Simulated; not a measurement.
# NaAl32O48 at 3 levels of theory: results, times and hardware

The system is a supercell of composition NaAl32O48 with a charge of +1 per cell. A run at the HSE06 level (81 atoms, 1×1×1 k mesh) finished in 55 s, on 8 threads of an Arm Neoverse V1, building on an earlier run.

Cell: 81 atoms, edges of 10.361 Å, angles of 55.3°, 8.65 Å³ per atom. Single points with forces, computed with an electronic-structure code. Settings: no spin polarisation. Hardware for each run: 8 threads of an Arm Neoverse V1.

| Method | Basis | k mesh | Gap (eV) | Largest force (eV/Å) | Wall time | Notes |
| --- | --- | --- | --- | --- | --- | --- |
| PBE | PAW (an earlier set), 420 eV | 2×2×2 shifted | 6.19 | 0.034 | 41 s | started from an earlier run; also populations and analysis of states |
| r²SCAN | PAW (an earlier set), 500 eV | 1×1×1 | 6.72 | 0.098 | 8.8 s |  |
| HSE06 | PAW (an earlier set), 420 eV | 1×1×1 | 7.70 | 0.126 | 55 s | started from an earlier run; also populations and analysis of states |

No ratio to PBE is drawn for r²SCAN or HSE06, since the runs differ in settings.

The HSE06 run was launched with `dft run input.yaml --threads 8 --pin off --max-ram 19783MiB --backend cpu --events-out ev --progress --plain --runs-dir out`.

Times are wall-clock times, each measured once on a shared host, where other jobs can slow it. The program was a development build of December 2026, and later builds may differ in speed. Gaps lie between the cell's highest filled and lowest empty level on the k mesh. The 1×1×1 mesh is coarse, and a denser one would cost more. Results belong to these settings; their convergence is not shown here.
